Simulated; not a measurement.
How long does CCSD(T) take for C11H13FOTi?

C11H13FOTi has 27 atoms, and is taken here as neutral and with spin multiplicity 1. A run at the CCSD(T)/def2-TZVPP level (649 basis functions) finished in 3.7 min, on one NVIDIA H100 GPU and 10 threads of an AMD EPYC 7R13 (Zen 3).

Neighbour distances include: Ti–F 1.83 Å, Ti–O 1.85 Å, Ti–C 2.39 to 2.93 Å, C–O 1.39 Å. Single points, run with an electronic-structure code. Hardware for each run: one NVIDIA H100 GPU and 10 threads of an AMD EPYC 7R13 (Zen 3).

Method        Basis                        Energy (hartree)  Correlation energy (hartree)  HOMO–LUMO gap (eV)  Dipole (D)  Wall time  Notes
LDA           def2-TZVPP (649 functions)   −1444.79693       –                             2.80                –           2.3 s
revPBE-D4     def2-TZVPP (649 functions)   −1451.71656       –                             2.89                –           2.4 s
B97M-V        def2-TZVPP (649 functions)   −1451.67598       –                             3.19                –           3.7 s
r²SCAN-D4     def2-TZVPP (649 functions)   −1451.57482       –                             3.13                1.84        3.2 s      also forces
CAM-B3LYP-D4  def2-TZVPP (649 functions)   −1451.65128       –                             7.22                –           3.1 s
HSE06-D4      def2-TZVPP (649 functions)   −1450.99262       –                             4.16                –           3.1 s
PBE0-D4       def2-TZVPP (649 functions)   −1451.03508       –                             4.93                –           2.7 s
PBE-QIDH      def2-TZVPP (649 functions)   −1450.82136       –                             –                   –           4.6 s      18 frozen orbitals
MP2           def2-QZVPP (1224 functions)  −1450.14000       −2.97095                      –                   –           10 s       18 frozen orbitals
RPA@PBE       def2-TZVPP (649 functions)   −1451.23712       −4.29815                      –                   –           7.0 s      18 frozen orbitals
CCSD(T)       def2-TZVPP (649 functions)   −1450.06836       −2.93899                      –                   –           3.7 min    18 frozen orbitals

No ratio to LDA/def2-TZVPP is drawn for the higher levels, because of different settings or a GPU on a shared host.

The CCSD(T)/def2-TZVPP run was launched with:
    dft run in.yaml --threads 10 --pin off --events-out ev --progress --plain --max-ram 110592MiB --backend cuda --devices 0, --max-vram 75GiB

Each time is the wall time of a single run on a host shared with other jobs, which makes it rough. The program was a development build of December 2026, and later builds may differ in speed. Unless noted, its times include a search for a lower state from other starts. Results belong to these settings; their convergence is not shown here.
